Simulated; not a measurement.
What HF and r²SCAN cost for C3H10GaN

C3H10GaN has 15 atoms, and is taken here as neutral and with spin multiplicity 1. A run at the r²SCAN-D4/def2-SVP level (138 basis functions) needed 1.5 s, on 4 threads of an Arm Neoverse V2. Every run below took under ten seconds.

Neighbour distances include: Ga–N 1.91 Å, C–N 1.45 Å, C–C 1.53 Å, N–H 1.02 Å. No bond of normal length joins C2H6GaN and CH4, which come within 3.08 Å. Single points, run with an electronic-structure code. Each run used 4 threads of an Arm Neoverse V2.

Method     Basis                     Energy (hartree)  Wall time  Notes
r²SCAN-D4  def2-SVP (138 functions)  −2099.45052       1.5 s      no search from other starts
HF         STO-3G (48 functions)     −2072.61860       0.60 s

No cost ratio is given, since the runs differ in settings.

The r²SCAN-D4/def2-SVP run was launched with:
    dft run input.yaml --threads 4 --pin off --max-ram 7830MiB --events-out events.jsonl --progress --plain --runs-dir runs

Each time is the wall time of a single run on a shared host, where other jobs can slow it. The program was a development build of December 2026, and later builds may differ in speed. Unless noted, its times include a search for a lower state from other starts. Results belong to these settings; their convergence is not shown here.
